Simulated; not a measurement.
# The cost of calculations on GeSi2H3Cl

GeSi2H3Cl (SMILES [SiH][SiH]=[GeH][Cl]) has 7 atoms, and is taken here as neutral and with spin multiplicity 1. A run at the r²SCAN-D4/def2-SVP level (101 basis functions) finished in 2.0 s, on 1 thread of an Intel Xeon 6975P-C (Granite Rapids). Every run below took under ten seconds.

Neighbour distances include: Ge–Cl 2.35 Å, Ge–Si 2.45 Å, Si–Si 2.28 Å, Ge–H 1.72 Å. Single points, run with an electronic-structure code. Hardware for each run: 1 thread of an Intel Xeon 6975P-C (Granite Rapids).

| Method | Basis | Energy (hartree) | HOMO–LUMO gap (eV) | Wall time | Notes |
| --- | --- | --- | --- | --- | --- |
| r²SCAN-D4 | def2-SVP (101 functions) | −3117.25635 | 1.67 | 2.0 s | no search from other starts |
| HF | STO-3G (48 functions) | −3079.19157 | – | 0.30 s |  |

No ratio is drawn from the two times, since the runs differ in settings.

The r²SCAN-D4/def2-SVP run was launched with `dft run input.yaml --threads 1 --pin off --max-ram 2610MiB --events-out events.jsonl --progress --plain --runs-dir runs`.

Each time is the wall time of a single run on a shared host, where other jobs can slow it. The times of the program are those of a development build of December 2026. Unless noted, its times include a search for a lower state from other starts. The results hold for the settings shown, and need not be converged.
